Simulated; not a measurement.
# The cost of calculations on C2FLiS

C2FLiS has 5 atoms, and is taken here as neutral and with spin multiplicity 1. A run at the CCSD(T)/def2-TZVPP level (154 basis functions) needed 56 s, on 1 thread of an Arm Neoverse V1.

Neighbour distances include: C–S 1.61 Å, C–F 1.43 Å, C–C 1.26 Å, Li–F 1.73 Å. Single points, computed with an electronic-structure code. Each run used 1 thread of an Arm Neoverse V1.
- r²SCAN-D4 (def2-SVP, 69 functions; no search from other starts): 2.0 s; energy −581.30280 hartree
- HF (STO-3G, 29 functions): 0.20 s; energy −573.20787 hartree

No cost ratio is given, since the runs differ in settings.

Another geometry was used too. Neighbour distances include: C–S 1.62 Å, C–F 1.41 Å, C–C 1.29 Å, Li–F 1.94 Å. Single point, computed with an electronic-structure code. Settings: def2-TZVPP (154 functions). CCSD(T) (8 frozen orbitals) took 56 s on 1 thread of an Arm Neoverse V1. Result: energy −580.96718 hartree, correlation energy −0.83100 hartree.

The CCSD(T)/def2-TZVPP run was launched with `dft run input.yaml --threads 1 --pin off --max-ram 2610MiB --events-out events.jsonl --progress --plain --runs-dir runs`.

Times are wall-clock times, each measured once on a host shared with other jobs, which makes it rough. The program was a development build of December 2026, and later builds may differ in speed. Unless noted, its times include a search for a lower state from other starts. The results hold for the settings shown, and need not be converged.
